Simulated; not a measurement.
# The cost of calculations on C5H10AlF

C5H10AlF (SMILES C=C(CC)[CH2][AlH][F]) has 17 atoms, and is taken here as neutral and with spin multiplicity 1. A run at the r²SCAN-D4/def2-SVP level (152 basis functions) needed 2.5 s, on 4 threads of an Arm Neoverse V1.

Neighbour distances include: Al–F 1.65 Å, Al–C 2.00 Å, C–C 1.33 to 1.53 Å, Al–H 1.52 Å. Single points, computed with an electronic-structure code. Each one ran with 4 threads of an Arm Neoverse V1.
- r²SCAN-D4 (def2-SVP, 152 functions; no search from other starts): 2.5 s; energy −538.38332 hartree
- HF (STO-3G, 49 functions): 0.25 s; energy −529.91772 hartree

No ratio is drawn from the two times, since the runs differ in settings.

The r²SCAN-D4/def2-SVP run was launched with `dft run input.yaml --threads 4 --pin off --max-ram 7830MiB --events-out events.jsonl --progress --plain --runs-dir runs`.

Each time is the wall time of a single run on a host shared with other jobs, which makes it rough. The times of the program are those of a development build of December 2026. Unless noted, its times include a search for a lower state from other starts. Results belong to these settings; their convergence is not shown here.
